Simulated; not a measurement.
# The cost of calculations on C2H6CdO

C2H6CdO has 10 atoms, and is taken here with a charge of +1 and with spin multiplicity 2. A run at the PBE0-DH/ANO-RCC-VTZP level (242 basis functions) finished in 83 s, on 4 threads of an Arm Neoverse V2. Every run below took under five minutes.

Neighbour distances include: Cd–O 1.97 Å, Cd–C 2.10 Å, C–C 1.52 Å, O–H 0.96 Å. Single point, run with an electronic-structure code. Settings: def2-TZVPD (208 functions); unrestricted; core potential. PBE0 took 27 s on 2 threads of an Arm Neoverse V2. Result: energy −322.34076 hartree.

Another geometry was used too. Neighbour distances include: Cd–O 1.98 Å, Cd–C 2.10 Å, C–C 1.52 Å, O–H 0.96 Å. Single point with forces, run with an electronic-structure code. Settings: ANO-RCC-VTZP (242 functions); unrestricted. PBE0-DH (17 frozen orbitals) took 83 s on 4 threads of an Arm Neoverse V2. Result: energy −5747.96771 hartree.

The PBE0-DH/ANO-RCC-VTZP run was launched with `dft run in.yaml --threads 4 --pin off --events-out ev --progress --plain --max-ram 10444MiB`.

Times are wall-clock times, each measured once on a host shared with other jobs, which makes it rough. The times of the program are those of a development build of December 2026. Unless noted, its times include a search for a lower state from other starts. The results hold for the settings shown, and need not be converged.
